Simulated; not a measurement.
W30Zn at 2 levels of theory: results, times and hardware

The system is a supercell of composition W30Zn. A run at the r²SCAN level (31 atoms, 2×2×2 k mesh) finished in 13 s, on 8 threads of an Intel Xeon 6975P-C (Granite Rapids). Every run below took under a minute.

Cell: 31 atoms, edges of 9.006 Å, angles of 60°, 16.66 Å³ per atom. Single points with forces, run with an electronic-structure code. Settings: no spin polarisation. Each one ran with 8 threads of an Intel Xeon 6975P-C (Granite Rapids).

Method  Basis                         k mesh  Gap (eV)  Largest force (eV/Å)  Wall time
PBE     PAW (an earlier set), 420 eV  4×4×4   none      0.209                 46 s
r²SCAN  PAW (an earlier set), 500 eV  2×2×2   none      0.096                 13 s

No cost ratio is given, since the runs differ in settings.

The r²SCAN run was launched with:
    dft run input.yaml --threads 8 --pin off --max-ram 18841MiB --backend cpu --events-out ev --progress --plain --runs-dir out

Each time is the wall time of a single run on a shared host, where other jobs can slow it. The program was a development build of December 2026, and later builds may differ in speed. The results hold for the settings shown, and need not be converged.
